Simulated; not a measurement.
# How long does CCSD(T) take for CAgGaO2?

CAgGaO2 (SMILES [Ag][O][C-]1[O][Ga+]1) has 5 atoms, and is taken here as neutral and with spin multiplicity 1. A run at the CCSD(T)/def2-SVP level (105 basis functions) took 29 s, on 2 threads of an Arm Neoverse V1.

Neighbour distances: Ag–O 2.33 Å, Ga–O 2.26 Å, Ga–C 2.22 Å, C–O 1.24 to 1.29 Å. Single points, computed with an electronic-structure code. Settings: core potential. Each one ran with 2 threads of an Arm Neoverse V1.
- MP2 (def2-TZVPP, 197 functions; 12 frozen orbitals): 8.1 s; energy −2258.51428 hartree, correlation energy −1.47597 hartree
- CCSD(T) (def2-SVP, 105 functions; 12 frozen orbitals): 29 s; energy −2257.56366 hartree, correlation energy −1.03495 hartree

No cost ratio is given, since the runs differ in settings.

The CCSD(T)/def2-SVP run was launched with `dft run input.yaml --threads 2 --pin off --max-ram 4350MiB --events-out events.jsonl --progress --plain --runs-dir runs`.

Times are wall-clock times, each measured once on a shared host, where other jobs can slow it. The program was a development build of December 2026, and later builds may differ in speed. Unless noted, its times include a search for a lower state from other starts. The results hold for the settings shown, and need not be converged.
